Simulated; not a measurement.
# In2Al18N20 at 2 levels of theory: results, times and hardware

The system is an interface cell of composition In2Al18N20. A run at the HSE06 level (40 atoms, 3×4×1 k mesh) took 65 s, on one NVIDIA H100 GPU and 2 threads of an AMD EPYC 7R13 (Zen 3). Every run below took under five minutes.

Cell: 40 atoms, edges of 4.984, 3.114 and 27.680 Å, angles of 90°. Single points with forces, populations and analysis of states, run with an electronic-structure code. Settings: a 3×4×1 k mesh; no spin polarisation. Each run used one NVIDIA H100 GPU and 2 threads of an AMD EPYC 7R13 (Zen 3).
- r²SCAN (plane waves to 500 eV with PAW): 12 s; gap 2.26 eV, largest force 0.148 eV/Å
- HSE06 (plane waves to 420 eV with PAW): 65 s; gap 3.05 eV, largest force 0.055 eV/Å

No ratio is drawn from the two times, since the runs differ in settings.

The HSE06 run was launched with `dft run in.yaml --threads 2 --pin off --max-ram 30400MiB --runs-dir r --events-out ev --progress --plain --backend cuda --devices 0, --max-vram 18GiB`.

Times are wall-clock times, each measured once on a shared host, where other jobs can slow it. Other jobs may have used the GPU too. The program was a development build of December 2026, and later builds may differ in speed. Gaps lie between the cell's highest filled and lowest empty level on the k mesh. Results belong to these settings; their convergence is not shown here.
